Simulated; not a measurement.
# What PBE and CCSD(T) cost for BNH4O

BNH4O has 7 atoms, and is taken here as neutral and with spin multiplicity 1. A run at the CCSD(T)/def2-TZVPP level (149 basis functions) took 13 s, on 2 threads of an Arm Neoverse V2. Every run below took under a minute.

Neighbour distances include: B–O 1.37 Å, B–N 1.40 Å, O–H 0.96 Å, N–H 1.00 to 1.01 Å. The geometry need not be a minimum. Single points, run with an electronic-structure code. Each run used 2 threads of an Arm Neoverse V2.

| Method | Basis | Energy (hartree) | Correlation energy (hartree) | HOMO–LUMO gap (eV) | Wall time | Notes |
| --- | --- | --- | --- | --- | --- | --- |
| LDA | def2-TZVPP (149 functions) | −156.09961 | – | – | 0.55 s |  |
| PBE-D4 | def2-TZVPP (149 functions) | −157.20125 | – | – | 0.90 s |  |
| B97M-V | def2-TZVPP (149 functions) | −157.36840 | – | – | 3.5 s |  |
| r²SCAN-D4 | def2-TZVPP (149 functions) | −157.30577 | – | – | 1.8 s |  |
| HF | STO-3G (19 functions) | −154.35950 | – | – | 0.05 s |  |
| B3LYP-D4 | def2-TZVPP (149 functions) | −157.40781 | – | – | 1.1 s |  |
| PBE0-D4 | def2-TZVPP (149 functions) | −157.21196 | – | 8.69 | 1.2 s |  |
| ωB97M-V | def2-TZVPP (149 functions) | −157.33163 | – | – | 3.5 s |  |
| PBE-QIDH | def2-TZVPP (149 functions) | −157.18968 | – | – | 1.9 s | 3 frozen orbitals |
| MP2 | def2-QZVPP (291 functions) | −157.09970 | −0.60111 | – | 6.5 s | 3 frozen orbitals |
| RPA@PBE | def2-TZVPP (149 functions) | −157.35427 | −0.89420 | – | 2.2 s | 3 frozen orbitals |
| CCSD(T) | def2-TZVPP (149 functions) | −157.08916 | −0.59853 | – | 13 s | 3 frozen orbitals |

At the same numerical settings on the same kind of machine, PBE-QIDH/def2-TZVPP took about 0.56 times as long as B97M-V/def2-TZVPP, RPA@PBE/def2-TZVPP about 0.64 times and CCSD(T)/def2-TZVPP about 3.7 times. A ratio under one can come from fewer iterations or a quieter host. No ratio to B97M-V/def2-TZVPP is drawn for MP2/def2-QZVPP, since the runs differ in settings.

The CCSD(T)/def2-TZVPP run was launched with `dft run in.yaml --threads 2 --pin off --events-out ev --progress --plain --max-ram 4352MiB`.

Times are wall-clock times, each measured once on a shared host, where other jobs can slow it. The times of the program are those of a development build of December 2026. Unless noted, its times include a search for a lower state from other starts. Results belong to these settings; their convergence is not shown here.
